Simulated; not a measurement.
# CH2MgSi: results and run times by method

CH2MgSi has 5 atoms, and is taken here as neutral and with spin multiplicity 1. A run at the CCSD(T)/def2-TZVPP level (133 basis functions) finished in 11 s, on 2 threads of an Arm Neoverse V1. Every run below took under a minute.

Neighbour distances include: Mg–Si 2.76 Å, Si–C 1.65 Å, Mg–C 2.14 Å, Mg–H 1.70 Å. Single points, run with an electronic-structure code. Settings: def2-TZVPP (133 functions). Hardware for each run: 2 threads of an Arm Neoverse V1.

| Method | Energy (hartree) | Correlation energy (hartree) | HOMO–LUMO gap (eV) | Wall time | Notes |
| --- | --- | --- | --- | --- | --- |
| PBE-D4 | −528.49758 | – | – | 1.1 s |  |
| r²SCAN-D4 | −528.74006 | – | – | 2.3 s |  |
| B3LYP-D4 | −528.86997 | – | – | 1.4 s |  |
| PBE0-D4 | −528.54135 | – | 4.83 | 1.4 s |  |
| ωB97M-V | −528.77247 | – | – | 6.0 s |  |
| CCSD(T) | −528.02855 | −0.52098 | – | 11 s | 7 frozen orbitals |

On like hardware and at like settings, r²SCAN-D4 took about 2.0 times as long as PBE-D4, ωB97M-V about 5.2 times and CCSD(T) about 9.1 times.

The CCSD(T) run was launched with `dft run in.yaml --threads 2 --pin off --events-out ev --progress --plain --max-ram 4352MiB`.

Each time is the wall time of a single run on a shared host, where other jobs can slow it. The program was a development build of December 2026, and later builds may differ in speed. Unless noted, its times include a search for a lower state from other starts. Results belong to these settings; their convergence is not shown here.
